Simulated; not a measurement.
# How long does CCSD(T) take for CH6AlFO2Si?

CH6AlFO2Si has 12 atoms, and is taken here as neutral and with spin multiplicity 1. A run at the CCSD(T)/def2-TZVPP level (292 basis functions) finished in 5.5 s, on one NVIDIA H100 GPU and 2 threads of an AMD EPYC 7R13 (Zen 3). Every run below took under ten seconds.

Neighbour distances include: Al–F 1.69 Å, Si–O 1.72 Å, Al–O 1.97 Å, C–O 1.23 to 1.29 Å. Single points, computed with an electronic-structure code. Each one ran with one NVIDIA H100 GPU and 2 threads of an AMD EPYC 7R13 (Zen 3).

| Method | Basis | Energy (hartree) | Correlation energy (hartree) | HOMO–LUMO gap (eV) | Dipole (D) | Wall time | Notes |
| --- | --- | --- | --- | --- | --- | --- | --- |
| PBE-D4 | def2-TZVPP (292 functions) | −823.60378 | – | 3.14 | 6.25 | 3.7 s | also forces |
| r²SCAN-D4 | def2-TZVPP (292 functions) | −824.01076 | – | 3.64 | 6.37 | 3.8 s | also forces |
| PBE0-D4 | def2-TZVPP (292 functions) | −823.65884 | – | 5.53 | – | 2.5 s |  |
| ωB97M-V | def2-TZVPP (292 functions) | −824.07222 | – | 10.04 | 6.41 | 6.0 s | also forces |
| ωB97X-V | def2-TZVPP (292 functions) | −824.01988 | – | 10.37 | – | 4.1 s |  |
| B2PLYP | def2-TZVPP (292 functions) | −823.78250 | – | – | – | 3.2 s | 14 frozen orbitals |
| MP2 | def2-QZVPP (548 functions) | −822.87062 | −1.17030 | – | – | 4.9 s | 14 frozen orbitals |
| CCSD(T) | def2-TZVPP (292 functions) | −822.82965 | −1.16020 | – | – | 5.5 s | 14 frozen orbitals |

No ratio to PBE-D4/def2-TZVPP is drawn for the higher levels, because of different settings or a GPU on a shared host.

The CCSD(T)/def2-TZVPP run was launched with `dft run in.yaml --threads 2 --pin off --events-out ev --progress --plain --max-ram 20480MiB --backend cuda --devices 0, --max-vram 18GiB`.

Times are wall-clock times, each measured once on a shared host, where other jobs can slow it. Other jobs may have used the GPU too. The times of the program are those of a development build of December 2026. Unless noted, its times include a search for a lower state from other starts. Results belong to these settings; their convergence is not shown here.
